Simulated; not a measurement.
# Timings for In15NO24: PBE, HSE06 and more

The system is a supercell of composition In15NO24 with a charge of +2 per cell. A run at the HSE06 level (40 atoms, 1×1×1 shifted k mesh) finished in 26 s, on 8 threads of an Intel Xeon 6975P-C (Granite Rapids), building on an earlier run. Every run below took under a minute.

Cell: 40 atoms, edges of 8.910 Å, angles of 109.5°, 13.61 Å³ per atom. Single points with forces, run with an electronic-structure code. Settings: a 1×1×1 shifted k mesh; no spin polarisation. Each run used 8 threads of an Intel Xeon 6975P-C (Granite Rapids).
- LDA (plane waves to 420 eV with PAW (an earlier set)): 2.9 s; gap 1.86 eV, largest force 0.791 eV/Å
- PBE (plane waves to 550 eV with PAW (an earlier set)): 3.8 s; gap 1.90 eV, largest force 0.016 eV/Å
- r²SCAN (plane waves to 500 eV with PAW (an earlier set)): 5.2 s; gap 2.18 eV, largest force 0.539 eV/Å
- HSE06 (plane waves to 420 eV with PAW (an earlier set); started from an earlier run; also populations and analysis of states): 26 s; gap 3.27 eV, largest force 1.464 eV/Å

No ratio to PBE is drawn for r²SCAN or HSE06, since the runs differ in settings. The gap is 1.41 eV wider with HSE06 than with LDA.

The HSE06 run was launched with `dft run input.yaml --threads 8 --pin off --max-ram 18841MiB --backend cpu --events-out ev --progress --plain --runs-dir out`.

Times are wall-clock times, each measured once on a host shared with other jobs, which makes it rough. The times of the program are those of a development build of December 2026. Gaps lie between the cell's highest filled and lowest empty level on the k mesh. The 1×1×1 mesh is coarse, and a denser one would cost more. The results hold for the settings shown, and need not be converged.
